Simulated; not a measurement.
# CH5FSiZn at 11 levels of theory: results, times and hardware

CH5FSiZn (SMILES C[SiH2][Zn][F]) has 9 atoms, and is taken here as neutral and with spin multiplicity 1. A run at the CCSD(T)/def2-TZVPP level (238 basis functions) took 35 s, on 4 threads of an AMD EPYC 9R45 (Zen 5).

Neighbour distances include: Zn–Si 2.34 Å, Zn–F 1.76 Å, Si–C 1.88 Å, Si–H 1.49 Å. Single points, computed with an electronic-structure code. Each one ran with 4 threads of an AMD EPYC 9R45 (Zen 5).

| Method | Basis | Energy (hartree) | Correlation energy (hartree) | HOMO–LUMO gap (eV) | Dipole (D) | Wall time | Notes |
| --- | --- | --- | --- | --- | --- | --- | --- |
| BLYP-D4 | def2-TZVPP (238 functions) | −2210.02690 | – | 5.33 | – | 0.75 s |  |
| revPBE-D4 | def2-TZVPP (238 functions) | −2209.75476 | – | 5.38 | – | 0.70 s |  |
| B97M-V | def2-TZVPP (238 functions) | −2209.49848 | – | 5.64 | – | 2.6 s |  |
| r²SCAN-D4 | def2-TZVPP (238 functions) | −2209.85812 | – | 5.86 | 3.23 | 1.6 s | also forces |
| CAM-B3LYP-D4 | def2-TZVPP (238 functions) | −2210.04097 | – | 9.25 | – | 1.2 s |  |
| HSE06-D4 | def2-TZVPP (238 functions) | −2209.43428 | – | 6.35 | – | 1.1 s |  |
| PBE0-D4 | def2-TZVPP (238 functions) | −2209.44972 | – | 7.11 | – | 1.1 s |  |
| B2PLYP | def2-TZVPP (238 functions) | −2209.46936 | – | – | – | 1.6 s | 16 frozen orbitals |
| MP2 | def2-QZVPP (434 functions) | −2208.27262 | −1.14775 | – | – | 6.0 s | 16 frozen orbitals |
| RPA@PBE | def2-TZVPP (238 functions) | −2208.55410 | −1.56803 | – | – | 1.6 s | 16 frozen orbitals |
| CCSD(T) | def2-TZVPP (238 functions) | −2208.15042 | −1.08419 | – | – | 35 s | 16 frozen orbitals |

At the same numerical settings on the same kind of machine, B2PLYP/def2-TZVPP took about 0.62 times as long as B97M-V/def2-TZVPP, RPA@PBE/def2-TZVPP about 0.62 times and CCSD(T)/def2-TZVPP about 13 times. A ratio under one can come from fewer iterations or a quieter host. No ratio to B97M-V/def2-TZVPP is drawn for MP2/def2-QZVPP, since the runs differ in settings.

The CCSD(T)/def2-TZVPP run was launched with `dft run in.yaml --threads 4 --pin off --events-out ev --progress --plain --max-ram 10444MiB`.

Each time is the wall time of a single run on a host shared with other jobs, which makes it rough. The program was a development build of December 2026, and later builds may differ in speed. Unless noted, its times include a search for a lower state from other starts. The results hold for the settings shown, and need not be converged.
